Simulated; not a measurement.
# Timings for TiNCl: PBE, CCSDT(Q) and more

TiNCl has 3 atoms, and is taken here with a charge of +1 and with spin multiplicity 2. A run at the CCSDT(Q)/def2-SVP level (63 basis functions) finished in 5.0 min, on 1 thread of an Arm Neoverse V1. Every run below took under ten minutes.

Neighbour distances: Ti–Cl 2.27 Å, Ti–N 1.54 Å. Single points, computed with an electronic-structure code. Each one ran with 1 thread of an Arm Neoverse V1.

| Method | Basis | Energy (hartree) | Correlation energy (hartree) | Wall time | Notes |
| --- | --- | --- | --- | --- | --- |
| PBE | def2-SVP (63 functions) | −1363.33411 | – | 24 s | unrestricted |
| revPBE | def2-SVP (63 functions) | −1363.61119 | – | 19 s | unrestricted |
| r²SCAN | def2-SVP (63 functions) | −1363.70763 | – | 35 s | unrestricted |
| HF | def2-SVP (63 functions) | −1361.73632 | – | 14 s | unrestricted |
| B3LYP | def2-SVP (63 functions) | −1363.80689 | – | 7.0 s | unrestricted |
| PBE0 | def2-SVP (63 functions) | −1363.36029 | – | 7.5 s | unrestricted |
| ωB97M-V | def2-SVP (63 functions) | −1363.67578 | – | 42 s | unrestricted |
| B2PLYP | def2-SVP (63 functions) | −1363.33543 | – | 17 s | 15 frozen orbitals; unrestricted |
| MP2 | def2-SVP (63 functions) | −1362.07172 | −0.33548 | 23 s | 15 frozen orbitals; unrestricted; density fitting |
| RPA@PBE | def2-SVP (63 functions) | −1362.32339 | −0.68664 | 27 s | 15 frozen orbitals; unrestricted |
| MRCISD+Q(9,9) | def2-SVP (63 functions) | −1362.15459 | – | 37 s | frozen core; restricted open-shell |
| CCSD(T) | STO-3G (32 functions) | −1348.07032 | −0.18723 | 2.8 s | no frozen orbitals; unrestricted |
| CCSDT(Q) | def2-SVP (63 functions) | −1362.16155 | −0.45273 | 5.0 min | 15 frozen orbitals; restricted open-shell |

No ratio to PBE/def2-SVP is drawn for the higher levels, because of different settings or searches for a lower state. ⟨S²⟩ of the unrestricted determinant reaches 1.49, against 0.75 for a pure spin state. The T1 diagnostic reaches 0.078, so coupled cluster is less dependable here than usual.

The CCSDT(Q)/def2-SVP run was launched with `dft run in.yaml --threads 1 --pin off --events-out ev --progress --plain --max-ram 2393MiB`.

Times are wall-clock times, each measured once on a shared host, where other jobs can slow it. The times of the program are those of a development build of December 2026. Unless noted, its times include a search for a lower state from other starts. Results belong to these settings; their convergence is not shown here.
